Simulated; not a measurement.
# Timings for CH2BrLiSi: HF and r²SCAN

CH2BrLiSi has 6 atoms, and is taken here as neutral and with spin multiplicity 1. A run at the r²SCAN-D4/def2-SVP level (83 basis functions) needed 7.5 s, on 1 thread of an Intel Xeon at 2.5 GHz (Skylake/Cascade Lake). Every run below took under ten seconds.

Neighbour distances: C–Br 2.15 Å, Li–Br 2.51 Å, Si–C 1.76 Å, Li–C 1.87 Å. No bond of normal length joins CBrLiSi, H and H, which come within 0.78 Å. Single points, run with an electronic-structure code. Hardware for each run: 1 thread of an Intel Xeon at 2.5 GHz (Skylake/Cascade Lake).

| Method | Basis | Energy (hartree) | Wall time | Notes |
| --- | --- | --- | --- | --- |
| r²SCAN-D4 | def2-SVP (83 functions) | −2909.85429 | 7.5 s | no search from other starts |
| HF | STO-3G (39 functions) | −2876.01143 | 2.1 s |  |

No ratio is drawn from the two times, since the runs differ in settings. A busy host probably lengthened the runs of r²SCAN-D4/def2-SVP and HF/STO-3G.

The r²SCAN-D4/def2-SVP run was launched with `dft run input.yaml --threads 1 --pin off --max-ram 2610MiB --events-out events.jsonl --progress --plain --runs-dir runs`.

Times are wall-clock times, each measured once on a host shared with other jobs, which makes it rough. The program was a development build of December 2026, and later builds may differ in speed. Unless noted, its times include a search for a lower state from other starts. Results belong to these settings; their convergence is not shown here.
